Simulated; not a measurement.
# CHClFTe: results and run times by method

CHClFTe (SMILES F[C]=[TeH]Cl) has 5 atoms, and is taken here as neutral and with spin multiplicity 2. A run at the r²SCAN-D4/def2-SVP level (77 basis functions) needed 9.0 s, on 1 thread of an AMD EPYC (Zen 3). Every run below took under ten seconds.

Neighbour distances: Te–Cl 2.42 Å, C–Te 2.10 Å, C–F 1.35 Å, Te–H 1.63 Å. Single points, run with an electronic-structure code. Settings: unrestricted. Hardware for each run: 1 thread of an AMD EPYC (Zen 3).
- r²SCAN-D4 (def2-SVP, 77 functions; no search from other starts; core potential): 9.0 s; energy −866.37529 hartree
- HF (STO-3G, 47 functions): 6.9 s; energy −7137.55626 hartree

No cost ratio is given, since the runs differ in settings. ⟨S²⟩ of the unrestricted determinant reaches 1.19, against 0.75 for a pure spin state.

The r²SCAN-D4/def2-SVP run was launched with `dft run input.yaml --threads 1 --pin off --max-ram 2610MiB --events-out events.jsonl --progress --plain --runs-dir runs`.

Times are wall-clock times, each measured once on a host shared with other jobs, which makes it rough. The program was a development build of December 2026, and later builds may differ in speed. Unless noted, its times include a search for a lower state from other starts. The results hold for the settings shown, and need not be converged.
